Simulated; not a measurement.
# How long does r²SCAN take for CCl2F3Si?

CCl2F3Si (SMILES FC(F)(F)[Si+](Cl)Cl) has 7 atoms, and is taken here with a charge of +1 and with spin multiplicity 1. A run at the r²SCAN-D4/def2-SVP level (110 basis functions) needed 2.2 s, on 2 threads of an Intel Xeon Platinum 8259CL (Cascade Lake). Every run below took under ten seconds.

Neighbour distances: Si–Cl 1.93 Å, Si–C 2.00 Å, C–F 1.33 Å. Single points, run with an electronic-structure code. Hardware for each run: 2 threads of an Intel Xeon Platinum 8259CL (Cascade Lake).

| Method | Basis | Energy (hartree) | HOMO–LUMO gap (eV) | Wall time | Notes |
| --- | --- | --- | --- | --- | --- |
| r²SCAN-D4 | def2-SVP (110 functions) | −1546.40304 | 4.35 | 2.2 s | no search from other starts |
| HF | STO-3G (47 functions) | −1526.08578 | – | 0.42 s |  |

No cost ratio is given, since the runs differ in settings.

The r²SCAN-D4/def2-SVP run was launched with `dft run input.yaml --threads 2 --pin off --max-ram 4350MiB --events-out events.jsonl --progress --plain --runs-dir runs`.

Each time is the wall time of a single run on a shared host, where other jobs can slow it. The times of the program are those of a development build of December 2026. Unless noted, its times include a search for a lower state from other starts. Results belong to these settings; their convergence is not shown here.
